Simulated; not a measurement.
# What revPBE and B97 cost for GaBH3SeSF

GaBH3SeSF has 8 atoms, and is taken here with a charge of +1 and with spin multiplicity 2. A run at the B97/def2-mTZVPP level (157 basis functions) needed 9.5 s, on 4 threads of an AMD EPYC 9R45 (Zen 5).

Neighbour distances include: Se–S 2.73 Å, Ga–F 1.47 Å, B–Se 1.80 Å, Ga–B 2.10 Å. The geometry need not be a minimum. Single point with forces, computed with an electronic-structure code. Settings: def2-mTZVPP (157 functions); restricted open-shell. B97 took 9.5 s on 4 threads of an AMD EPYC 9R45 (Zen 5). Result: energy −4850.42716 hartree.

Another geometry was used too. Neighbour distances include: Ga–F 1.85 Å, B–Se 1.93 Å, Ga–B 2.13 Å, B–S 1.80 Å. The geometry need not be a minimum. Single point, run with an electronic-structure code. Settings: def2-mTZVP (141 functions); unrestricted; density fitting. revPBE took 3.7 s on 4 threads of an AMD EPYC 9R45 (Zen 5). Result: energy −4850.41946 hartree.

The B97/def2-mTZVPP run was launched with `dft run in.yaml --threads 4 --pin off --events-out ev --progress --plain --max-ram 10444MiB`.

Times are wall-clock times, each measured once on a shared host, where other jobs can slow it. The program was a development build of December 2026, and later builds may differ in speed. Unless noted, its times include a search for a lower state from other starts. Results belong to these settings; their convergence is not shown here.
